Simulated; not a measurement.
The cost of calculations on U2N3

The system is a crystal of composition U2N3. A run at the r²SCAN level (5 atoms, 10×10×6 k mesh) needed 39 s, on 4 threads of an AMD EPYC 7R43 (Zen 3). Every run below took under five minutes.

Cell: 5 atoms, space group P-3m1, edges of 3.692, 3.692 and 5.774 Å, angles of 90°, 90° and 120°, 13.63 Å³ per atom. Single points with forces and stress, run with an electronic-structure code. Settings: a 10×10×6 k mesh. Hardware for each run: 4 threads of an AMD EPYC 7R43 (Zen 3).

Method  Basis        Gap (eV)  Pressure (GPa)  Largest force (eV/Å)  Net moment (μB)  Wall time  Notes
PBE     PAW, 420 eV  none      −3.0            0.337                 –                2.6 s      no spin polarisation
r²SCAN  PAW, 500 eV  none      1.7             0.288                 3.00             39 s       spin-polarised; also populations and fields on a grid

No ratio is drawn from the two times, since the runs differ in settings.

Starting cell: 5 atoms, space group C2/m, edges of 3.738, 3.738 and 5.684 Å, angles of 89.1°, 90.9° and 119.5°, 13.82 Å³ per atom. Relaxation at fixed volume, computed with an electronic-structure code. Further output: populations. Settings: plane waves to 500 eV with PAW; an 8×8×4 k mesh; spin-polarised; started from an earlier run. r²SCAN+U (U = 2 eV on U) took 4.3 min on 8 threads of an Arm Neoverse V1. Result: no gap, net moment 3.00 μB.

The r²SCAN run was launched with:
    dft run input.yaml --threads 4 --pin off --max-ram 6144MiB --backend cpu --events-out ev --progress --plain --runs-dir out

Each time is the wall time of a single run on a host shared with other jobs, which makes it rough. The times of the program are those of a development build of December 2026. With spin, its times can include a search for a lower state. Some runs may not have reached the lowest state. The results hold for the settings shown, and need not be converged.
